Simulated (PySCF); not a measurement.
# How long does PBE0 take for C6H13NO?

C6H13NO (SMILES CC(=O)NC(C)(C)C) has 21 atoms, and is taken here as neutral and with spin multiplicity 1. A run at the PBE0/def2-SVPD level (267 basis functions) took 23 s in PySCF, on 1 thread of an Arm Neoverse V2.

Neighbour distances include: C–O 1.22 Å, C–N 1.36 to 1.47 Å, C–C 1.52 to 1.53 Å, N–H 1.01 Å. Single points, run with PySCF 2.14.0 (with in-house routines). Settings: density fitting. Each one ran with 1 thread of an Arm Neoverse V2.
- r²SCAN (def2-SVP, 177 functions): 29 s; energy −365.98594 hartree, HOMO–LUMO gap 5.79 eV, dipole 3.49 D
- PBE0 (def2-SVPD, 267 functions; continuum solvent, chloroform): 23 s; energy −365.80943 hartree, HOMO–LUMO gap 7.93 eV, dipole 4.74 D

No cost ratio is given, since the runs differ in settings.

Each time is the wall time of a single run on a shared host, where other jobs can slow it. Results belong to these settings; their convergence is not shown here.
